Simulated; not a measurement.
# C2HOSi at 4 levels of theory: results, times and hardware

C2HOSi (SMILES [C-]#C[SiH]=O) has 5 atoms, and is taken here with a charge of −1 and with spin multiplicity 1. A run at the CCSD(T)/def2-SVPD level (95 basis functions) took 5.7 s, on 1 thread of an Arm Neoverse V2. Every run below took under ten seconds.

Neighbour distances: Si–O 1.56 Å, Si–C 1.75 Å, C–C 1.27 Å, Si–H 1.50 Å. Single points, computed with an electronic-structure code. Hardware for each run: 1 thread of an Arm Neoverse V2.
- PBE0 (def2-TZVPD, 166 functions; also forces): 4.2 s; energy −441.27024 hartree, HOMO–LUMO gap 5.22 eV
- MP2 (def2-TZVPPD, 179 functions; 8 frozen orbitals): 3.3 s; energy −440.79250 hartree, correlation energy −0.65415 hartree
- CCSD(T) (def2-SVPD, 95 functions; 8 frozen orbitals): 5.7 s; energy −440.44902 hartree, correlation energy −0.59389 hartree

No ratio to PBE0/def2-TZVPD is drawn for MP2/def2-TZVPPD or CCSD(T)/def2-SVPD, since the runs differ in settings.

Another geometry was used too. Neighbour distances: Si–O 1.53 Å, Si–C 1.80 Å, C–C 1.25 Å, Si–H 1.50 Å. Single point, run with an electronic-structure code. Settings: def2-SVPD (95 functions); no search from other starts. r²SCAN-D4 took 1.8 s on 1 thread of an Arm Neoverse V2. Result: energy −441.18433 hartree.

The CCSD(T)/def2-SVPD run was launched with `dft run input.yaml --threads 1 --pin off --max-ram 2610MiB --events-out events.jsonl --progress --plain --runs-dir runs`.

Times are wall-clock times, each measured once on a shared host, where other jobs can slow it. The times of the program are those of a development build of December 2026. Unless noted, its times include a search for a lower state from other starts. Results belong to these settings; their convergence is not shown here.
